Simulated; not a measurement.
InH2OCl3 at 2 levels of theory: results, times and hardware

InH2OCl3 has 7 atoms, and is taken here as neutral and with spin multiplicity 1. A geometry optimisation at the B3LYP-D4/def2-SVP level (104 basis functions) took 64 s, on 2 threads of an Intel Xeon Platinum 8259CL (Cascade Lake). Every run below took under five minutes.

Neighbour distances at the start: In–Cl 2.33 to 2.35 Å, In–O 2.00 Å, Cl–H 1.34 Å, O–H 0.97 Å. No bond of normal length joins InHOCl2 and HCl, which come within 2.20 Å. Geometry optimisation, run with an electronic-structure code. Settings: def2-SVP (104 functions); core potential. B3LYP-D4 took 64 s on 2 threads of an Intel Xeon Platinum 8259CL (Cascade Lake). Result: energy −1646.95899 hartree, dipole 4.04 D.

Neighbour distances at the start: In–Cl 2.34 to 2.36 Å, In–O 2.01 Å, Cl–H 1.34 Å, O–H 0.98 Å. No bond of normal length joins InHOCl2 and HCl, which come within 2.20 Å. Geometry optimisation, run with an electronic-structure code. Settings: def2-SVP (104 functions); core potential. PBE-D4 took 17 s on 2 threads of an Intel Xeon 6975P-C (Granite Rapids). Result: energy −1646.19965 hartree, dipole 3.52 D.

The B3LYP-D4 run was launched with:
    dft run input.yaml --threads 2 --pin off --max-ram 3072MiB --backend cpu --events-out ev --progress --plain --runs-dir out

Times are wall-clock times, each measured once on a shared host, where other jobs can slow it. The times of the program are those of a development build of December 2026. Unless noted, its times include a search for a lower state from other starts. The results hold for the settings shown, and need not be converged.
